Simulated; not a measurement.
# What r²SCAN and PBE0 cost for C3H3BBe

C3H3BBe (SMILES B=[CH][Be][C]#C) has 8 atoms, and is taken here as neutral and with spin multiplicity 3, which need not be its ground state. A run at the PBE0/def2-TZVPD level (197 basis functions) took 21 s, on 2 threads of an Intel Xeon at 2.5 GHz (Skylake/Cascade Lake). Every run below took under a minute.

Neighbour distances include: C–C 1.22 Å, B–C 1.36 Å, Be–C 1.64 to 1.66 Å, C–H 1.08 to 1.09 Å. Single point, computed with an electronic-structure code. Settings: def2-TZVPD (197 functions); unrestricted. PBE0 took 21 s on 2 threads of an Intel Xeon at 2.5 GHz (Skylake/Cascade Lake). Result: energy −155.33735 hartree.

Another geometry was used too. Neighbour distances include: C–C 1.21 Å, B–C 1.37 Å, Be–C 1.66 to 1.69 Å, C–H 1.06 to 1.07 Å. Single point, computed with an electronic-structure code. Settings: def2-SVP (80 functions); unrestricted; no search from other starts. r²SCAN-D4 took 2.7 s on 2 threads of an Intel Xeon at 2.5 GHz (Skylake/Cascade Lake). Result: energy −155.27900 hartree.

The PBE0/def2-TZVPD run was launched with `dft run input.yaml --threads 2 --pin off --max-ram 4350MiB --events-out events.jsonl --progress --plain --runs-dir runs`.

Times are wall-clock times, each measured once on a shared host, where other jobs can slow it. The program was a development build of December 2026, and later builds may differ in speed. Unless noted, its times include a search for a lower state from other starts. The results hold for the settings shown, and need not be converged.
